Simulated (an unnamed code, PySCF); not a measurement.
# What PBE and CCSD(T) cost for C2H4S

C2H4S (SMILES C=CS) has 7 atoms, and is taken here as neutral and with spin multiplicity 1. A run at the CCSD(T)/def2-QZVPP level (304 basis functions) finished in 5.6 min in the unnamed code, on 4 threads of an Intel Xeon Platinum 8488C (Sapphire Rapids).

Neighbour distances: C–S 1.75 Å, C–C 1.33 Å, S–H 1.34 Å, C–H 1.08 Å. Single points, run with the unnamed code. Each run used 4 threads of an Intel Xeon Platinum 8488C (Sapphire Rapids).

| Method | Basis | Energy (hartree) | Correlation energy (hartree) | HOMO–LUMO gap (eV) | Dipole (D) | Wall time | Notes |
| --- | --- | --- | --- | --- | --- | --- | --- |
| BLYP-D4 | def2-TZVPP (160 functions) | −476.79382 | – | 4.46 | – | 0.55 s |  |
| revPBE-D4 | def2-TZVPP (160 functions) | −476.74549 | – | 4.53 | – | 0.55 s |  |
| B97M-V | def2-TZVPP (160 functions) | −476.72391 | – | 5.01 | – | 1.8 s |  |
| r²SCAN-D4 | def2-TZVPP (160 functions) | −476.74670 | – | 4.91 | 1.17 | 1.1 s | also forces |
| BHLYP-D4 | def2-TZVPP (160 functions) | −476.77442 | – | 8.57 | – | 0.75 s |  |
| HSE06-D4 | def2-TZVPP (160 functions) | −476.57629 | – | 5.78 | – | 0.85 s |  |
| PBE0-D4 | def2-TZVPP (160 functions) | −476.58873 | – | 6.56 | – | 0.75 s |  |
| B2PLYP | def2-TZVPP (160 functions) | −476.62205 | – | – | – | 1.1 s | 7 frozen orbitals |
| RPA@PBE | def2-TZVPP (160 functions) | −476.42990 | −0.85459 | – | – | 1.1 s | 7 frozen orbitals |
| CCSD(T) | def2-TZVPP (160 functions) | −476.17460 | −0.56612 | – | – | 6.0 s | 7 frozen orbitals |
| CCSD(T) | def2-QZVPP (304 functions) | −476.22277 | −0.59926 | – | – | 5.6 min | 7 frozen orbitals |

At the same numerical settings on the same kind of machine, B2PLYP/def2-TZVPP took about 0.63 times as long as B97M-V/def2-TZVPP, RPA@PBE/def2-TZVPP about 0.66 times and CCSD(T)/def2-TZVPP about 3.4 times. A ratio under one can come from fewer iterations or a quieter host. No ratio to B97M-V/def2-TZVPP is drawn for the other higher levels, because of different settings or a very short run.

Another geometry was used too. Neighbour distances: C–S 1.86 Å, C–C 1.34 Å, S–H 1.39 Å, C–H 1.09 Å. Single points, computed with PySCF 2.14.0. Settings: 3-21G (39 functions). Each one ran with 1 thread of an Arm Neoverse V2.

| Method | Energy (hartree) | Correlation energy (hartree) | HOMO–LUMO gap (eV) | Notes |
| --- | --- | --- | --- | --- |
| G₀W₀@B3LYP | – | – | 11.75 | density fitting with def2-universal-jkfit |
| CCSD(T) | −474.37325 | −0.28200 | – | 7 frozen orbitals; sfX2C |

The GW gap is that between quasiparticle levels.

Neighbour distances at the start: C–S 1.76 Å, C–C 1.35 Å, S–H 1.36 Å, C–H 1.10 Å. Geometry optimisations, run with the unnamed code.

| Method | Basis | Energy (hartree) | Dipole (D) | Wall time | Hardware | Notes |
| --- | --- | --- | --- | --- | --- | --- |
| PBE-D4 | def2-SVP (66 functions) | −476.31994 | 0.72 | 4.6 s | 2 threads, AMD EPYC 7R43 (Zen 3) |  |
| r²SCAN-D4 | def2-TZVPP (160 functions) | −476.74746 | 0.77 | 30 s | 4 threads, Intel Xeon at 2.5 GHz (Skylake/Cascade Lake) |  |
| B3LYP-D4 | def2-TZVPP (160 functions) | −476.85508 | 0.77 | 21 s | 4 threads, Intel Xeon at 2.5 GHz (Skylake/Cascade Lake) |  |
| B2PLYP | def2-TZVPP (160 functions) | −476.62284 | – | 30 s | 4 threads, AMD EPYC 7R43 (Zen 3) | 7 frozen orbitals |

No ratio to PBE-D4/def2-SVP is drawn for r²SCAN-D4/def2-TZVPP, B3LYP-D4/def2-TZVPP or B2PLYP/def2-TZVPP, since the runs differ in hardware and settings.

Neighbour distances at the start: C–S 1.74 Å, C–C 1.33 Å, S–H 1.34 Å, C–H 1.08 to 1.09 Å. Geometry optimisations, run with the unnamed code.

| Method | Basis | Energy (hartree) | Correlation energy (hartree) | Wall time | Hardware | Notes |
| --- | --- | --- | --- | --- | --- | --- |
| MP2 | def2-TZVPP (160 functions) | −476.11473 | −0.50602 | 31 s | 2 threads, AMD EPYC 7R43 (Zen 3) | 7 frozen orbitals |
| CCSD(T) | cc-pV(T+d)Z | −476.18120 | −0.56790 | 7.2 min | 8 threads, Intel Xeon at 2.5 GHz (Skylake/Cascade Lake) | 7 frozen orbitals |

No ratio is drawn from the two times, since the runs differ in hardware and settings.

The CCSD(T)/def2-QZVPP run was launched with `dft run in.yaml --threads 4 --pin off --events-out ev --progress --plain --max-ram 10444MiB`.

Each time is the wall time of a single run on a shared host, where other jobs can slow it. The unnamed code was a development build of December 2026, and later builds may differ in speed. Unless noted, its times include a search for a lower state from other starts. The results hold for the settings shown, and need not be converged.
